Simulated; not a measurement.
Timings for SnSiH2F2: HF and r²SCAN

SnSiH2F2 (SMILES F[SiH][Sn][F].[H]) has 6 atoms, and is taken here as neutral and with spin multiplicity 3, which need not be its ground state. A run at the r²SCAN-D4/def2-SVP level (82 basis functions) needed 2.2 s, on 2 threads of an Intel Xeon Platinum 8375C (Ice Lake). Every run below took under ten seconds.

Neighbour distances: Sn–Si 2.63 Å, Sn–F 2.07 Å, Si–F 1.65 Å, Si–H 1.48 Å. No bond of normal length joins SnSiHF2 and H, which come within 2.16 Å. Single points, run with an electronic-structure code. Settings: unrestricted. Hardware for each run: 2 threads of an Intel Xeon Platinum 8375C (Ice Lake).

Method     Basis                    Energy (hartree)  Wall time  Notes
r²SCAN-D4  def2-SVP (82 functions)  −704.35659        2.2 s      no search from other starts; core potential
HF         STO-3G (48 functions)    −6445.95265       2.9 s

No ratio is drawn from the two times, since the runs differ in settings.

The r²SCAN-D4/def2-SVP run was launched with:
    dft run input.yaml --threads 2 --pin off --max-ram 4350MiB --events-out events.jsonl --progress --plain --runs-dir runs

Times are wall-clock times, each measured once on a shared host, where other jobs can slow it. The program was a development build of December 2026, and later builds may differ in speed. Unless noted, its times include a search for a lower state from other starts. The results hold for the settings shown, and need not be converged.
